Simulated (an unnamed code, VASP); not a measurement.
# Timings for CaGeS3: PBEsol and r²SCAN

The system is a crystal of composition CaGeS3. A relaxation of cell and atoms at the r²SCAN+rVV10 level (5 atoms, 6×6×6 k mesh) took 6.9 min in VASP, with 1 MPI rank on an Intel Xeon.

Starting cell: 5 atoms, space group Pm-3m, edges of 4.708 Å, angles of 90°, 20.88 Å³ per atom. Relaxation of cell and atoms, computed with VASP 6.6.1. Settings: plane waves to 550 eV with PAW (Ca_sv, Ge_d, S); a 6×6×6 k mesh; no spin polarisation. r²SCAN+rVV10 took 6.9 min with 1 MPI rank on an Intel Xeon. Result: relaxed volume 21.02 Å³/atom, no gap.

The time of r²SCAN+rVV10 includes a first relaxation with PBE, which took 54 s.

Starting cell: 5 atoms, space group Pm-3m, edges of 4.564 Å, angles of 90°, 19.01 Å³ per atom. Relaxation of cell and atoms, run with the unnamed code. Settings: plane waves to 420 eV with PAW; a 6×6×6 k mesh; no spin polarisation; PBEsol. Result: relaxed volume 20.88 Å³/atom, no gap.

Each step of the r²SCAN+rVV10 run was launched with `mpirun -np 1 vasp_std > vasp.out`.

Each time is the wall time of a single run on a host shared with other jobs, which makes it rough. The unnamed code was a development build of December 2026. Results belong to these settings; their convergence is not shown here.
